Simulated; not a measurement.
# How long does r²SCAN take for ZrAs?

The system is a crystal of composition ZrAs. A relaxation of cell and atoms at the r²SCAN level (8 atoms, 10×10×3 k mesh) needed 79 s, on 2 threads of an Intel Xeon Platinum 8488C (Sapphire Rapids). Every run below took under five minutes.

Starting cell: 8 atoms, space group P6_3/mmc, edges of 3.804, 3.804 and 12.867 Å, angles of 90°, 90° and 120°, 20.16 Å³ per atom. Relaxations of cell and atoms, computed with an electronic-structure code. Settings: a 10×10×3 k mesh; no spin polarisation. Each run used 2 threads of an Intel Xeon Platinum 8488C (Sapphire Rapids).

| Method | Basis | Relaxed volume (Å³/atom) | Gap (eV) | Wall time |
| --- | --- | --- | --- | --- |
| LDA | PAW (an earlier set), 420 eV | 19.46 | none | 44 s |
| PBE | PAW (an earlier set), 420 eV | 20.58 | none | 45 s |
| r²SCAN | PAW (an earlier set), 500 eV | 20.49 | none | 79 s |

No ratio to PBE is drawn for r²SCAN, since the runs differ in settings.

The r²SCAN run was launched with `dft run input.yaml --threads 2 --pin off --max-ram 5632MiB --backend cpu --events-out ev --progress --plain --runs-dir out`.

Each time is the wall time of a single run on a shared host, where other jobs can slow it. The times of the program are those of a development build of December 2026. Results belong to these settings; their convergence is not shown here.
